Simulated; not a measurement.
# FeO: results and run times by method

FeO (SMILES [O]=[Fe]) has 2 atoms, and is taken here as neutral and with spin multiplicity 5, which need not be its ground state. A geometry optimisation at the B2PLYP/def2-TZVPP level (95 basis functions) took 1.9 min, on 2 threads of an Intel Xeon at 2.5 GHz (Skylake/Cascade Lake). Every run below took under five minutes.

Neighbour distances at the start: Fe–O 1.60 Å. Geometry optimisations, run with an electronic-structure code. Settings: def2-TZVPP (95 functions); unrestricted. Each run used 2 threads of an Intel Xeon at 2.5 GHz (Skylake/Cascade Lake).
- PBE-D4: 2.1 min; energy −1338.63358 hartree, dipole 4.18 D
- r²SCAN-D4: 78 s; energy −1338.87936 hartree, dipole 4.39 D
- B3LYP-D4: 45 s; energy −1338.95665 hartree, dipole 5.06 D
- B2PLYP (6 frozen orbitals): 1.9 min; energy −1338.69405 hartree

No ratio to PBE-D4 is drawn for r²SCAN-D4, B3LYP-D4 or B2PLYP, because of possibly different numbers of steps. ⟨S²⟩ of the unrestricted determinant reaches 6.18, against 6.00 for a pure spin state. A busy host probably lengthened the run of PBE-D4.

The B2PLYP run was launched with `dft run input.yaml --threads 2 --pin off --max-ram 5120MiB --backend cpu --events-out ev --progress --plain --runs-dir out`.

Times are wall-clock times, each measured once on a shared host, where other jobs can slow it. The times of the program are those of a development build of December 2026. Unless noted, its times include a search for a lower state from other starts. Results belong to these settings; their convergence is not shown here.
